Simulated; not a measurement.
# Timings for MgSnOBrF: r²SCAN and PBE0

MgSnOBrF has 5 atoms, and is taken here as neutral and with spin multiplicity 3, which need not be its ground state. A run at the PBE0/def2-TZVPD level (228 basis functions) took 68 s, on 2 threads of an Arm Neoverse V2.

Neighbour distances include: Mg–Sn 3.02 Å, Sn–F 2.20 Å, Sn–O 1.96 Å, Mg–Br 2.38 Å. Single point, run with an electronic-structure code. Settings: def2-TZVPD (228 functions); unrestricted; core potential. PBE0 took 68 s on 2 threads of an Arm Neoverse V2. Result: energy −3163.22021 hartree.

Another geometry was used too. Neighbour distances include: Mg–Sn 2.97 Å, Sn–F 2.37 Å, Sn–O 1.87 Å, Mg–Br 2.29 Å. Single point, run with an electronic-structure code. Settings: def2-SVP (104 functions); unrestricted; no search from other starts; core potential. r²SCAN-D4 took 5.7 s on 2 threads of an Arm Neoverse V2. Result: energy −3163.13741 hartree.

The PBE0/def2-TZVPD run was launched with `dft run input.yaml --threads 2 --pin off --max-ram 4350MiB --events-out events.jsonl --progress --plain --runs-dir runs`.

Each time is the wall time of a single run on a shared host, where other jobs can slow it. The times of the program are those of a development build of December 2026. Unless noted, its times include a search for a lower state from other starts. The results hold for the settings shown, and need not be converged.
